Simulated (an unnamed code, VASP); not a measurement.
# Zn6Ga10N10O6: results and run times by method

The system is an interface cell of composition Zn6Ga10N10O6. A run at the HSE06 level (32 atoms, 3×4×1 k mesh) needed 32 s in the unnamed code, on one NVIDIA H100 GPU and 4 threads of an AMD EPYC 7R13 (Zen 3).

Cell: 32 atoms, edges of 5.186, 3.183 and 22.275 Å, angles of 90°. Single points with forces, populations and analysis of states, computed with the unnamed code. Settings: a 3×4×1 k mesh; no spin polarisation. Each one ran with one NVIDIA H100 GPU and 4 threads of an AMD EPYC 7R13 (Zen 3).

| Method | Basis | Gap (eV) | Largest force (eV/Å) | Wall time |
| --- | --- | --- | --- | --- |
| r²SCAN | PAW, 500 eV | 1.47 | 0.105 | 7.0 s |
| HSE06 | PAW, 420 eV | 2.34 | 0.165 | 32 s |

No cost ratio is given, since the runs differ in settings.

The cell is the same as above. Single points with forces and stress, computed with VASP 6.6.1. Settings: no spin polarisation.

| Method | Basis | k mesh | Gap (eV) | Largest force (eV/Å) | Hardware | Notes |
| --- | --- | --- | --- | --- | --- | --- |
| PBEsol | PAW (Ga_d, N, O, Zn), 520 eV | 4×6×1 | 1.06 | 0.055 | 1 MPI rank, Intel Xeon | also fields on a grid |
| r²SCAN | PAW (Ga_d, N, O, Zn), 580 eV | 3×4×1 | 1.48 | 0.096 | 1 MPI rank, AMD EPYC (Zen 5) |  |

The HSE06 run was launched with `dft run in.yaml --threads 4 --pin off --max-ram 38950MiB --runs-dir r --events-out ev --progress --plain --backend cuda --devices 0, --max-vram 37GiB`.

Each time is the wall time of a single run on a host shared with other jobs, which makes it rough. Other jobs may have used the GPU too. The times of the unnamed code are those of a development build of December 2026. Gaps lie between the cell's highest filled and lowest empty level on the k mesh. The results hold for the settings shown, and need not be converged.
